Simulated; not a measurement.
# What PBE and CCSD(T) cost for H2SeCl

H2SeCl (SMILES [Cl-].[SeH2]) has 4 atoms, and is taken here with a charge of −1 and with spin multiplicity 1. A run at the CCSD(T)/def2-TZVPPD level (142 basis functions) needed 6.5 s, on 2 threads of an Arm Neoverse V2. Every run below took under ten seconds.

Neighbour distances: Se–H 1.47 to 1.67 Å. No bond of normal length joins Cl and H2Se, which come within 1.70 Å. Single points, computed with an electronic-structure code. Each run used 2 threads of an Arm Neoverse V2.

| Method | Basis | Energy (hartree) | Correlation energy (hartree) | HOMO–LUMO gap (eV) | Wall time | Notes |
| --- | --- | --- | --- | --- | --- | --- |
| BLYP-D4 | def2-TZVPPD (142 functions) | −2863.09482 | – | – | 1.2 s |  |
| PBE-D4 | def2-TZVPPD (142 functions) | −2862.51040 | – | – | 1.0 s |  |
| B97M-V | def2-TZVPPD (142 functions) | −2862.49685 | – | – | 4.5 s |  |
| r²SCAN-D4 | def2-TZVPPD (142 functions) | −2863.01598 | – | – | 2.4 s |  |
| HF | STO-3G (29 functions) | −2829.20836 | – | – | 0.10 s |  |
| B3LYP-D4 | def2-TZVPPD (142 functions) | −2863.11953 | – | – | 1.6 s |  |
| PBE0-D4 | def2-TZVPPD (142 functions) | −2862.62125 | – | 5.60 | 1.4 s |  |
| ωB97M-V | def2-TZVPPD (142 functions) | −2862.88640 | – | – | 4.7 s |  |
| B2PLYP | def2-TZVPPD (142 functions) | −2862.54508 | – | – | 2.3 s | 14 frozen orbitals |
| MP2 | def2-QZVPPD (243 functions) | −2861.46889 | −0.83451 | – | 4.9 s | 14 frozen orbitals |
| CCSD(T) | def2-TZVPPD (142 functions) | −2861.13125 | −0.55582 | – | 6.5 s | 14 frozen orbitals |

With matching settings and hardware, ωB97M-V/def2-TZVPPD took about 4.7 times as long as PBE-D4/def2-TZVPPD, B2PLYP/def2-TZVPPD about 2.3 times and CCSD(T)/def2-TZVPPD about 6.5 times. No ratio to PBE-D4/def2-TZVPPD is drawn for MP2/def2-QZVPPD, since the runs differ in settings.

The CCSD(T)/def2-TZVPPD run was launched with `dft run in.yaml --threads 2 --pin off --events-out ev --progress --plain --max-ram 5222MiB`.

Each time is the wall time of a single run on a shared host, where other jobs can slow it. The times of the program are those of a development build of December 2026. Unless noted, its times include a search for a lower state from other starts. Results belong to these settings; their convergence is not shown here.
